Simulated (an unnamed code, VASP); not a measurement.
# What r²SCAN cost for TeO

The system is a crystal of composition TeO. A run at the r²SCAN level (8 atoms, 8×8×6 k mesh) needed 4.1 min in the unnamed code, on 1 thread of an Arm Neoverse N1.

Starting cell: 8 atoms, space group Cmcm, edges of 10.198, 10.198 and 5.145 Å, angles of 90°, 90° and 158.2°, 24.79 Å³ per atom. Relaxation of cell and atoms, run with VASP 6.6.1. Settings: plane waves to 600 eV with PAW (O, Te); an 8×8×6 k mesh; no spin polarisation; PBE. Result: relaxed volume 24.75 Å³/atom, no gap.

Another cell: 8 atoms, space group Cmcm, edges of 10.677, 10.677 and 5.172 Å, angles of 90°, 90° and 159.3°, 26.09 Å³ per atom. Single point with forces and stress, run with the unnamed code. Settings: plane waves to 500 eV with PAW; an 8×8×6 k mesh; no spin polarisation. r²SCAN took 4.1 min on 1 thread of an Arm Neoverse N1. Result: no gap, pressure −2.5 GPa, largest force 0.590 eV/Å.

The forces show that the atoms are well away from equilibrium.

The r²SCAN run was launched with `dft run input.yaml --threads 1 --pin off --max-ram 2560MiB --backend cpu --events-out ev --progress --plain --runs-dir out`.

Times are wall-clock times, each measured once on a host shared with other jobs, which makes it rough. The times of the unnamed code are those of a development build of December 2026. The results hold for the settings shown, and need not be converged.
